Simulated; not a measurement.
BSiH4OF at 2 levels of theory: results, times and hardware

BSiH4OF (SMILES BO[SiH2]F) has 8 atoms, and is taken here as neutral and with spin multiplicity 3, which need not be its ground state. A run at the PBE-QIDH/aug-cc-pVDZ level (132 basis functions) needed 30 s, on 2 threads of an Arm Neoverse V1. Every run below took under a minute.

Neighbour distances include: Si–F 1.60 Å, Si–O 1.60 Å, B–O 1.31 Å, Si–H 1.45 Å. Single point, run with an electronic-structure code. Settings: def2-SVP (80 functions); unrestricted; no search from other starts. r²SCAN-D4 took 1.7 s on 2 threads of an Intel Xeon at 2.7 GHz. Result: energy −491.37066 hartree.

Another geometry was used too. Neighbour distances include: Si–F 1.57 Å, Si–O 1.70 Å, B–O 1.26 Å, Si–H 1.43 to 1.48 Å. The geometry need not be a minimum. Single point with forces, computed with an electronic-structure code. Settings: aug-cc-pVDZ (132 functions); unrestricted. PBE-QIDH (8 frozen orbitals) took 30 s on 2 threads of an Arm Neoverse V1. Result: energy −491.24733 hartree.

The PBE-QIDH/aug-cc-pVDZ run was launched with:
    dft run in.yaml --threads 2 --pin off --events-out ev --progress --plain --max-ram 4352MiB

Each time is the wall time of a single run on a shared host, where other jobs can slow it. The program was a development build of December 2026, and later builds may differ in speed. Unless noted, its times include a search for a lower state from other starts. The results hold for the settings shown, and need not be converged.
